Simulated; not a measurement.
# The cost of calculations on SnSi2H6

SnSi2H6 has 9 atoms, and is taken here as neutral and with spin multiplicity 1. A run at the r²SCAN-D4/def2-SVP level (92 basis functions) finished in 2.4 s, on 2 threads of an Intel Xeon Platinum 8259CL (Cascade Lake). Every run below took under ten seconds.

Neighbour distances: Sn–Si 2.64 to 2.71 Å, Si–H 1.47 to 1.58 Å. No bond of normal length joins SnSi2H4, H and H, which come within 2.24 Å. Single points, run with an electronic-structure code. Hardware for each run: 2 threads of an Intel Xeon Platinum 8259CL (Cascade Lake).

| Method | Basis | Energy (hartree) | HOMO–LUMO gap (eV) | Wall time | Notes |
| --- | --- | --- | --- | --- | --- |
| r²SCAN-D4 | def2-SVP (92 functions) | −796.52845 | 1.30 | 2.4 s | no search from other starts; core potential |
| HF | STO-3G (51 functions) | −6537.62819 | – | 0.83 s |  |

No cost ratio is given, since the runs differ in settings.

The r²SCAN-D4/def2-SVP run was launched with `dft run input.yaml --threads 2 --pin off --max-ram 4350MiB --events-out events.jsonl --progress --plain --runs-dir runs`.

Each time is the wall time of a single run on a host shared with other jobs, which makes it rough. The times of the program are those of a development build of December 2026. Unless noted, its times include a search for a lower state from other starts. Results belong to these settings; their convergence is not shown here.
